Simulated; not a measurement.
# How long does r²SCAN take for AlGeSiH5F?

AlGeSiH5F has 9 atoms, and is taken here with a charge of +1 and with spin multiplicity 1. A run at the r²SCAN-D4/def2-SVP level (107 basis functions) took 1.2 s, on 2 threads of an Intel Xeon 6975P-C (Granite Rapids). Every run below took under ten seconds.

Neighbour distances include: Al–Ge 2.75 Å, Al–Si 2.51 Å, Al–F 1.72 Å, Ge–H 1.66 Å. Single points, run with an electronic-structure code. Each run used 2 threads of an Intel Xeon 6975P-C (Granite Rapids).

| Method | Basis | Energy (hartree) | HOMO–LUMO gap (eV) | Wall time | Notes |
| --- | --- | --- | --- | --- | --- |
| r²SCAN-D4 | def2-SVP (107 functions) | −2710.86583 | 1.89 | 1.2 s | no search from other starts |
| HF | STO-3G (46 functions) | −2677.08923 | – | 0.24 s |  |

No cost ratio is given, since the runs differ in settings.

The r²SCAN-D4/def2-SVP run was launched with `dft run input.yaml --threads 2 --pin off --max-ram 4350MiB --events-out events.jsonl --progress --plain --runs-dir runs`.

Each time is the wall time of a single run on a host shared with other jobs, which makes it rough. The program was a development build of December 2026, and later builds may differ in speed. Unless noted, its times include a search for a lower state from other starts. Results belong to these settings; their convergence is not shown here.
